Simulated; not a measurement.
# What HF and r²SCAN cost for C4H2F

C4H2F (SMILES C#CC=[C-]F) has 7 atoms, and is taken here with a charge of −1 and with spin multiplicity 1. A run at the r²SCAN-D4/def2-SVPD level (119 basis functions) needed 1.6 s, on 2 threads of an Arm Neoverse V1. Every run below took under ten seconds.

Neighbour distances: C–F 1.48 Å, C–C 1.21 to 1.40 Å, C–H 1.05 to 1.10 Å. Single points, computed with an electronic-structure code. Hardware for each run: 2 threads of an Arm Neoverse V1.
- r²SCAN-D4 (def2-SVPD, 119 functions; no search from other starts): 1.6 s; energy −253.03340 hartree
- HF (STO-3G, 27 functions): 0.10 s; energy −248.48163 hartree

No ratio is drawn from the two times, since the runs differ in settings.

The r²SCAN-D4/def2-SVPD run was launched with `dft run input.yaml --threads 2 --pin off --max-ram 4350MiB --events-out events.jsonl --progress --plain --runs-dir runs`.

Times are wall-clock times, each measured once on a host shared with other jobs, which makes it rough. The times of the program are those of a development build of December 2026. Unless noted, its times include a search for a lower state from other starts. Results belong to these settings; their convergence is not shown here.
